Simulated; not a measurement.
How long does CCSD(T) take for C4H8OS?

C4H8OS (SMILES COC1(S)CC1) has 14 atoms, and is taken here as neutral and with spin multiplicity 1. A run at the CCSD(T)/def2-SVP level (128 basis functions) finished in 37 s, on 2 threads of an Intel Xeon at 2.5 GHz (Skylake/Cascade Lake). Every run below took under a minute.

Neighbour distances include: C–S 1.82 Å, C–O 1.39 to 1.42 Å, C–C 1.50 to 1.52 Å, S–H 1.36 Å. Single points, computed with an electronic-structure code. Each one ran with 2 threads of an Intel Xeon at 2.5 GHz (Skylake/Cascade Lake).

Method   Basis                       Energy (hartree)  Correlation energy (hartree)  Wall time  Notes
MP2      def2-TZVPP (309 functions)  −629.65982        −1.09491                      26 s       10 frozen orbitals
CCSD(T)  def2-SVP (128 functions)    −629.13588        −0.96874                      37 s       10 frozen orbitals

No cost ratio is given, since the runs differ in settings.

Another geometry was used too. Neighbour distances include: C–S 1.82 Å, C–O 1.38 to 1.41 Å, C–C 1.49 to 1.50 Å, S–H 1.33 Å. Single point, run with an electronic-structure code. Settings: def2-SVP (128 functions); no search from other starts. r²SCAN-D4 took 4.8 s on 2 threads of an Intel Xeon at 2.5 GHz (Skylake/Cascade Lake). Result: energy −630.14879 hartree, HOMO–LUMO gap 6.21 eV.

The CCSD(T)/def2-SVP run was launched with:
    dft run input.yaml --threads 2 --pin off --max-ram 5220MiB --events-out events.jsonl --progress --plain --runs-dir runs

Times are wall-clock times, each measured once on a shared host, where other jobs can slow it. The times of the program are those of a development build of December 2026. Unless noted, its times include a search for a lower state from other starts. Results belong to these settings; their convergence is not shown here.
